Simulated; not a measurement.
# Cu5H4: results and run times by method

Cu5H4 has 9 atoms, and is taken here as neutral and with spin multiplicity 2. A run at the RPA@PBE/def2-TZVP level (249 basis functions) needed 31 s, on 4 threads of an Arm Neoverse V2, building on an earlier run.

Neighbour distances: Cu–Cu 2.37 to 3.01 Å, Cu–H 1.60 to 1.69 Å. Single points, computed with an electronic-structure code. Settings: unrestricted; no search from other starts. Each one ran with 4 threads of an Arm Neoverse V2.

| Method | Basis | Energy (hartree) | Correlation energy (hartree) | Wall time | Notes |
| --- | --- | --- | --- | --- | --- |
| LDA | def2-TZVP (249 functions) | −8191.33793 | – | 6.0 s | started from an earlier run |
| revPBE-D4 | def2-TZVP (249 functions) | −8204.66829 | – | 11 s | started from an earlier run |
| r²SCAN-D4 | def2-TZVP (249 functions) | −8205.08184 | – | 25 s | started from an earlier run |
| HF | STO-3G (94 functions) | −8104.61053 | – | 27 s |  |
| PBE0-D4 | def2-TZVP (249 functions) | −8203.89290 | – | 22 s | started from an earlier run |
| r²SCANh-D4 | def2-TZVP (249 functions) | −8204.96025 | – | 33 s | started from an earlier run |
| MP2 | def2-TZVP (249 functions) | −8199.28249 | −2.29858 | 22 s | 45 frozen orbitals; started from an earlier run |
| RPA@PBE | def2-TZVP (249 functions) | −8199.58917 | −2.86828 | 31 s | 45 frozen orbitals; started from an earlier run |

No ratio to LDA/def2-TZVP is drawn for the higher levels, because of a start from an earlier run. ⟨S²⟩ of the unrestricted determinant reaches 7.52, against 0.75 for a pure spin state.

The RPA@PBE/def2-TZVP run was launched with `dft run in.yaml --threads 4 --pin off --events-out ev --progress --plain --max-ram 4787MiB`.

Each time is the wall time of a single run on a host shared with other jobs, which makes it rough. The program was a development build of December 2026, and later builds may differ in speed. The results hold for the settings shown, and need not be converged.
